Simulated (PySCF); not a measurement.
The cost of calculations on C7H10O

C7H10O (SMILES C=C=CC=C(C)OC) has 18 atoms, and is taken here as neutral and with spin multiplicity 1. An NMR calculation at the PBE0/pcSseg-1 level (186 basis functions) needed 24 s in PySCF, on 1 thread of an Arm Neoverse V2.

Neighbour distances: C–O 1.37 to 1.40 Å, C–C 1.29 to 1.50 Å, C–H 1.08 to 1.10 Å. NMR calculation with field gradients, computed with PySCF 2.14.0 (with in-house routines). Settings: pcSseg-1 (186 functions); density fitting; continuum solvent, water. PBE0 took 24 s on 1 thread of an Arm Neoverse V2. Result: mean C shielding 82.0 ppm, mean H shielding 27.60 ppm, HOMO–LUMO gap 5.56 eV.

Another geometry was used too. Neighbour distances: C–O 1.37 to 1.41 Å, C–C 1.30 to 1.50 Å, C–H 1.08 to 1.10 Å. NMR calculation, run with PySCF 2.14.0 (with in-house routines). Settings: pcSseg-1 (186 functions); density fitting; continuum solvent, acetonitrile. OLYP took 19 s on 1 thread of an Arm Neoverse V2. Result: mean C shielding 82.3 ppm, mean H shielding 27.57 ppm, HOMO–LUMO gap 3.67 eV.

Each time is the wall time of a single run on a host shared with other jobs, which makes it rough. The results hold for the settings shown, and need not be converged.
